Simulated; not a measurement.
How long does r²SCAN take for AlSi2H3Cl2?

AlSi2H3Cl2 has 8 atoms, and is taken here as neutral and with spin multiplicity 1. A run at the r²SCAN-D4/def2-SVP level (105 basis functions) took 2.1 s, on 2 threads of an Intel Xeon Platinum 8259CL (Cascade Lake).

Neighbour distances include: Si–Cl 2.52 Å, Al–Cl 2.05 to 2.17 Å, Si–Si 2.24 Å, Al–Si 2.48 to 2.87 Å. Single points, computed with an electronic-structure code. Each one ran with 2 threads of an Intel Xeon Platinum 8259CL (Cascade Lake).

Method     Basis                     Energy (hartree)  HOMO–LUMO gap (eV)  Wall time  Notes
r²SCAN-D4  def2-SVP (105 functions)  −1742.98004       2.52                2.1 s      no search from other starts
HF         STO-3G (48 functions)     −1721.15052       –                   0.44 s

No ratio is drawn from the two times, since the runs differ in settings.

The r²SCAN-D4/def2-SVP run was launched with:
    dft run input.yaml --threads 2 --pin off --max-ram 4350MiB --events-out events.jsonl --progress --plain --runs-dir runs

Times are wall-clock times, each measured once on a host shared with other jobs, which makes it rough. The times of the program are those of a development build of December 2026. Unless noted, its times include a search for a lower state from other starts. The results hold for the settings shown, and need not be converged.
